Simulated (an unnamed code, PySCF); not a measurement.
# C5H10OS at 3 levels of theory: results, times and hardware

C5H10OS (SMILES CC1CCS(=O)C1) has 17 atoms, and is taken here as neutral and with spin multiplicity 1. An NMR calculation at the LC-ωPBE/pcSseg-1 level (176 basis functions) finished in 40 s in PySCF, on 1 thread of an Intel Xeon Platinum 8488C (Sapphire Rapids).

Neighbour distances: S–O 1.46 Å, C–S 1.86 to 1.87 Å, C–C 1.52 to 1.53 Å, C–H 1.09 to 1.10 Å. NMR calculations, computed with PySCF 2.14.0 (with in-house routines). Settings: pcSseg-1 (176 functions); density fitting. Hardware for each run: 1 thread of an Intel Xeon Platinum 8488C (Sapphire Rapids).
- BP86: 34 s; mean C shielding 133.3 ppm, mean H shielding 29.66 ppm, HOMO–LUMO gap 4.97 eV
- LC-ωPBE: 40 s; mean C shielding 146.5 ppm, mean H shielding 29.83 ppm, HOMO–LUMO gap 12.10 eV

At the same numerical settings on the same kind of machine, LC-ωPBE took about 1.2 times as long as BP86.

Another geometry was used too. Neighbour distances: S–O 1.46 Å, C–S 1.86 Å, C–C 1.51 to 1.53 Å, C–H 1.09 to 1.10 Å. Single point, computed with the unnamed code. Settings: def2-SVP (152 functions); no search from other starts; r²SCAN-D4 on 4 threads of an Arm Neoverse V2. Result: energy −669.41248 hartree.

The r²SCAN-D4/def2-SVP run was launched with `dft run input.yaml --threads 4 --pin off --max-ram 7830MiB --events-out events.jsonl --progress --plain --runs-dir runs`.

Each time is the wall time of a single run on a host shared with other jobs, which makes it rough. Results belong to these settings; their convergence is not shown here.
